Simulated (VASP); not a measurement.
# PtIn2Te2Se3 at 2 levels of theory: results, times and hardware

The system is an interface cell of composition PtIn2Te2Se3. A run at the HSE06 level (8 atoms, 6×6×1 k mesh) took 66 min in VASP, with 4 MPI ranks on an Intel Xeon Platinum 8488C (Sapphire Rapids).

Cell: 8 atoms, edges of 4.004, 4.004 and 27.730 Å, angles of 90°, 90° and 120°. Single points with forces and stress, computed with VASP 6.6.1. Settings: plane waves to 400 eV with PAW (In_d, Pt, Se, Te); no spin polarisation.
- PBE (12×12×1 mesh): 7.1 min with 1 MPI rank on an Intel Xeon; gap 0.77 eV, largest force 0.112 eV/Å
- HSE06 (6×6×1 mesh; also fields on a grid): 66 min with 4 MPI ranks on an Intel Xeon Platinum 8488C (Sapphire Rapids); gap 1.35 eV, largest force 0.475 eV/Å

No cost ratio is given, since the runs differ in hardware and settings. The time of HSE06 includes a first step with PBE, which took 42 s.

Each step of the HSE06 run was launched with `mpirun -np 4 vasp_std > vasp.out`.

Times are wall-clock times, each measured once on a shared host, where other jobs can slow it. Gaps lie between the cell's highest filled and lowest empty level on the k mesh. The results hold for the settings shown, and need not be converged.
